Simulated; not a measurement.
# CH8O2Si: results and run times by method

CH8O2Si has 12 atoms, and is taken here as neutral and with spin multiplicity 1. A run at the CCSD(T)/def2-TZVPP level (247 basis functions) needed 89 s, on 4 threads of an Arm Neoverse V2. Every run below took under five minutes.

Neighbour distances include: Si–O 1.66 Å, C–O 1.40 Å, Si–H 1.48 to 1.49 Å, O–H 0.96 to 0.97 Å. No bond of normal length joins SiH4O and CH4O, which come within 1.95 Å. The geometry need not be a minimum. Single points, run with an electronic-structure code. Each one ran with 4 threads of an Arm Neoverse V2.

| Method | Basis | Energy (hartree) | Correlation energy (hartree) | HOMO–LUMO gap (eV) | Wall time | Notes |
| --- | --- | --- | --- | --- | --- | --- |
| LDA | def2-TZVPP (247 functions) | −480.30385 | – | – | 0.85 s |  |
| PBE-D4 | def2-TZVPP (247 functions) | −482.60110 | – | – | 1.4 s |  |
| B97M-V | def2-TZVPP (247 functions) | −482.85185 | – | – | 6.5 s |  |
| r²SCAN-D4 | def2-TZVPP (247 functions) | −482.84573 | – | – | 2.6 s |  |
| HF | STO-3G (32 functions) | −475.31910 | – | – | 0.10 s |  |
| B3LYP-D4 | def2-TZVPP (247 functions) | −483.02007 | – | – | 1.6 s |  |
| PBE0-D4 | def2-TZVPP (247 functions) | −482.64098 | – | 7.12 | 1.8 s |  |
| ωB97M-V | def2-TZVPP (247 functions) | −482.86825 | – | – | 5.5 s |  |
| PBE-QIDH | def2-TZVPP (247 functions) | −482.53017 | – | – | 3.4 s | 8 frozen orbitals |
| MP2 | def2-QZVPP (481 functions) | −482.19664 | −0.86883 | – | 14 s | 8 frozen orbitals |
| RPA@PBE | def2-TZVPP (247 functions) | −482.59869 | −1.34055 | – | 4.5 s | 8 frozen orbitals |
| CCSD(T) | def2-TZVPP (247 functions) | −482.18637 | −0.87752 | – | 89 s | 8 frozen orbitals |

On like hardware and at like settings, PBE-QIDH/def2-TZVPP took about 2.5 times as long as PBE-D4/def2-TZVPP, RPA@PBE/def2-TZVPP about 3.3 times and CCSD(T)/def2-TZVPP about 66 times. No ratio to PBE-D4/def2-TZVPP is drawn for MP2/def2-QZVPP, since the runs differ in settings.

The CCSD(T)/def2-TZVPP run was launched with `dft run in.yaml --threads 4 --pin off --events-out ev --progress --plain --max-ram 9574MiB`.

Times are wall-clock times, each measured once on a shared host, where other jobs can slow it. The program was a development build of December 2026, and later builds may differ in speed. Unless noted, its times include a search for a lower state from other starts. Results belong to these settings; their convergence is not shown here.
